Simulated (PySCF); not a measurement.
# C9H14O: results and run times by method

C9H14O (SMILES CC1=CC(=O)CC(C)(C)C1) has 24 atoms, and is taken here as neutral and with spin multiplicity 1. An NMR calculation at the PBE0/pcSseg-1 level (240 basis functions) needed 54 s in PySCF, on 1 thread of an Arm Neoverse V1. Every run below took under five minutes.

Neighbour distances: C–O 1.21 Å, C–C 1.35 to 1.54 Å, C–H 1.09 to 1.11 Å. NMR calculations, computed with PySCF 2.14.0 (with in-house routines). Settings: pcSseg-1 (240 functions); density fitting; continuum solvent, chloroform. Hardware for each run: 1 thread of an Arm Neoverse V1.

| Method | Mean C shielding (ppm) | Mean H shielding (ppm) | HOMO–LUMO gap (eV) | Wall time |
| --- | --- | --- | --- | --- |
| PBE0 | 103.7 | 29.38 | 5.79 | 54 s |
| WP04 | 91.3 | 29.72 | 4.75 | 55 s |
| ωB97X-D | 103.6 | 29.51 | 9.49 | 74 s |

Times are wall-clock times, each measured once on a shared host, where other jobs can slow it. The results hold for the settings shown, and need not be converged.
